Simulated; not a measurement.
# How long does HSE06 take for RbBa4Sb3O?

The system is a crystal of composition RbBa4Sb3O. A run at the HSE06 level (18 atoms, 2×2×2 k mesh) needed 97 s, on one NVIDIA H100 GPU and 4 threads of an AMD EPYC 7R13 (Zen 3). Every run below took under five minutes.

Cell: 18 atoms, space group I4/mcm, edges of 10.470 Å, angles of 128.9°, 128.9° and 75.1°, 37.56 Å³ per atom. Single points with forces, stress and bands on a path, computed with an electronic-structure code. Settings: no spin polarisation. Each one ran with one NVIDIA H100 GPU and 4 threads of an AMD EPYC 7R13 (Zen 3).
- PBE (plane waves to 420 eV with PAW; 4×4×4 mesh; also fields on a grid): 6.7 s; gap 0.97 eV, pressure 0.3 GPa, largest force 0.095 eV/Å
- r²SCAN (plane waves to 500 eV with PAW; 4×4×4 mesh): 6.8 s; gap 1.22 eV, pressure 0.0 GPa, largest force 0.003 eV/Å
- HSE06 (plane waves to 420 eV with PAW; 2×2×2 mesh; also fields on a grid): 97 s; gap 1.60 eV, pressure −0.2 GPa, largest force 0.110 eV/Å
- PBE0 (plane waves to 420 eV with PAW; 2×2×2 mesh): 93 s; gap 2.27 eV, pressure −0.2 GPa, largest force 0.104 eV/Å

No ratio to PBE is drawn for r²SCAN, HSE06 or PBE0, since the runs differ in settings.

Starting cell: 18 atoms, space group I4/mcm, edges of 10.508 Å, angles of 129°, 129° and 75.1°, 37.95 Å³ per atom. Relaxation of cell and atoms, run with an electronic-structure code. Settings: plane waves to 500 eV with PAW; a 4×4×4 k mesh; no spin polarisation. r²SCAN took 15 s on one NVIDIA H100 GPU and 4 threads of an AMD EPYC 7R13 (Zen 3). Result: relaxed volume 37.56 Å³/atom, gap 1.22 eV.

Each time is the wall time of a single run on a host shared with other jobs, which makes it rough. Other jobs may have used the GPU too. The program was a development build of December 2026, and later builds may differ in speed. Gaps are read on the k mesh, which can miss the band edges. The results hold for the settings shown, and need not be converged.
